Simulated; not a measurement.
# Timings for LiIr2Si: PBE and r²SCAN

The system is a crystal of composition LiIr2Si. A relaxation of cell and atoms at the r²SCAN level (4 atoms, 14×14×14 k mesh) needed 78 s, on 1 thread of an Arm Neoverse V1. Every run below took under five minutes.

Starting cell: 4 atoms, space group Fm-3m, edges of 4.111 Å, angles of 60°, 12.28 Å³ per atom. Relaxations of cell and atoms, computed with an electronic-structure code. Settings: a 14×14×14 k mesh; no spin polarisation.
- PBE (plane waves to 420 eV with PAW): 21 s on 1 thread of an Arm Neoverse V2; relaxed volume 12.27 Å³/atom, no gap
- r²SCAN (plane waves to 500 eV with PAW): 78 s on 1 thread of an Arm Neoverse V1; relaxed volume 12.00 Å³/atom, no gap

No cost ratio is given, since the runs differ in hardware and settings.

The r²SCAN run was launched with `dft run input.yaml --threads 1 --pin off --max-ram 2560MiB --backend cpu --events-out ev --progress --plain --runs-dir out`.

Times are wall-clock times, each measured once on a shared host, where other jobs can slow it. The times of the program are those of a development build of December 2026. Results belong to these settings; their convergence is not shown here.
